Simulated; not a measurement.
# How long does PBE0 take for C46H42O12S6Si2?

C46H42O12S6Si2 (SMILES C[Si](C)(C)C#Cc1sc(-c2sc(-c3sc(-c4sc(-c5sc(-c6sc(C#C[Si](C)(C)C)c7c6OCCO7)c6c5OCCO6)c5c4OCCO5)c4c3OCCO4)c3c2OCCO3)c2c1OCCO2) has 108 atoms, and is taken here as neutral and with spin multiplicity 3, which need not be its ground state. A run at the PBE0-D4/def2-SVP level (1166 basis functions) needed 33 s, on one NVIDIA H100 GPU and 11 threads of an AMD EPYC 7R13 (Zen 3).

Neighbour distances include: C–S 1.75 to 1.76 Å, Si–C 1.84 to 1.88 Å, C–O 1.35 to 1.43 Å, C–C 1.23 to 1.52 Å. Single points, computed with an electronic-structure code. Settings: def2-SVP (1166 functions); unrestricted; no search from other starts; density fitting. Each run used one NVIDIA H100 GPU and 11 threads of an AMD EPYC 7R13 (Zen 3).
- PBE-D4 (started from an earlier run): 13 s; energy −5641.64827 hartree
- PBE0-D4: 33 s; energy −5641.99799 hartree

No ratio is drawn from the two times, since the runs differ in settings.

The PBE0-D4 run was launched with `dft run in.yaml --threads 11 --pin off --events-out ev --progress --plain --max-ram 174080MiB --backend cuda --devices 0, --max-vram 75GiB`.

Each time is the wall time of a single run on a host shared with other jobs, which makes it rough. The program was a development build of December 2026, and later builds may differ in speed. Results belong to these settings; their convergence is not shown here.
